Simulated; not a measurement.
How long does CCSD(T) take for Sn2Cl6?

Sn2Cl6 has 8 atoms, and is taken here as neutral and with spin multiplicity 1. A run at the CCSD(T)/def2-SVP level (160 basis functions) took 65 s, on 4 threads of an Arm Neoverse V1, building on an earlier run. Every run below took under five minutes.

Neighbour distances: Sn–Cl 2.39 to 2.69 Å, Cl–Cl 2.08 Å. No bond of normal length joins Sn2Cl4 and Cl2, which come within 2.91 Å. Single points, run with an electronic-structure code. Settings: no search from other starts. Each run used 4 threads of an Arm Neoverse V1.

Method     Basis                      Energy (hartree)  Correlation energy (hartree)  HOMO–LUMO gap (eV)  Dipole (D)  Wall time  Notes
PBE-D4     def2-TZVP (322 functions)  −3189.02453       –                             1.98                4.15        7.5 s      core potential; started from an earlier run; also forces
r²SCAN-D4  def2-TZVP (322 functions)  −3190.10831       –                             2.26                –           14 s       core potential; started from an earlier run
HF         STO-3G (108 functions)     −14654.33086      –                             8.79                –           2.0 s
LC-ωPBE    def2-TZVP (322 functions)  −3189.39272       –                             8.49                –           10 s       core potential; started from an earlier run
PBE0-D4    def2-TZVP (322 functions)  −3189.23876       –                             3.86                –           21 s       core potential; started from an earlier run
ωB97M-V    def2-TZVP (322 functions)  −3189.89809       –                             7.96                –           42 s       core potential; started from an earlier run
PBE-QIDH   def2-TZVP (322 functions)  −3188.30908       –                             –                   –           26 s       38 frozen orbitals; core potential; started from an earlier run
MP2        def2-TZVP (322 functions)  −3185.72916       −1.74546                      –                   –           18 s       38 frozen orbitals; core potential; started from an earlier run
CCSD(T)    def2-SVP (160 functions)   −3184.11731       −1.09183                      –                   –           65 s       38 frozen orbitals; core potential; started from an earlier run

No ratio to PBE-D4/def2-TZVP is drawn for the higher levels, since the runs differ in settings.

The CCSD(T)/def2-SVP run was launched with:
    dft run in.yaml --threads 4 --pin off --events-out ev --progress --plain --max-ram 4787MiB

Times are wall-clock times, each measured once on a host shared with other jobs, which makes it rough. The program was a development build of December 2026, and later builds may differ in speed. Results belong to these settings; their convergence is not shown here.
